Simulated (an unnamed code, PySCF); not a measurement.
# Timings for C4H8O: PBE, PBE0 and more

C4H8O has 13 atoms, and is taken here with a charge of +1 and with spin multiplicity 2.

Neighbour distances: C–O 1.41 Å, C–C 1.51 to 1.53 Å, C–H 1.09 to 1.11 Å. Single points, computed with the unnamed code. Settings: unrestricted. Hardware for each run: 4 threads of an Intel Xeon Platinum 8375C (Ice Lake).

| Method | Basis | Energy (hartree) | Wall time | Notes |
| --- | --- | --- | --- | --- |
| LDA | def2-TZVPP | −230.18987 | 2.6 s |  |
| PBE-D4 | def2-TZVPP | −231.91961 | 4.2 s |  |
| r²SCAN-D4 | def2-TZVPP | −232.07500 | 6.5 s |  |
| B3LYP-D4 | def2-TZVPP | −232.21994 | 5.2 s |  |
| PBE0-D4 | def2-SVP (110 functions) | −231.68066 | 1.6 s |  |
| ωB97M-V | def2-TZVPP | −232.09070 | 12 s |  |
| B2PLYP | def2-TZVPP | −231.99744 | 8.5 s | 5 frozen orbitals |

No ratio to PBE-D4/def2-TZVPP is drawn for the higher levels, because of different settings or searches for a lower state.

Another geometry was used too. Neighbour distances: C–O 1.40 Å, C–C 1.51 to 1.53 Å, C–H 1.10 to 1.12 Å. Single points, computed with PySCF 2.14.0 (with in-house routines). Settings: ma-def2-TZVP (223 functions); unrestricted; density fitting. Each run used 1 thread of an Arm Neoverse N1.

| Method | Energy (hartree) |
| --- | --- |
| BLYP-D3(BJ) | −232.12445 |
| HF | −230.75897 |
| PBE0-D3(BJ) | −231.93769 |

The B2PLYP/def2-TZVPP run was launched with `dft run input.yaml --threads 4 --pin off --max-ram 10240MiB --backend cpu --events-out ev --progress --plain --runs-dir out`.

Each time is the wall time of a single run on a shared host, where other jobs can slow it. The times of the unnamed code are those of a development build of December 2026. Unless noted, its times include a search for a lower state from other starts. Results belong to these settings; their convergence is not shown here.
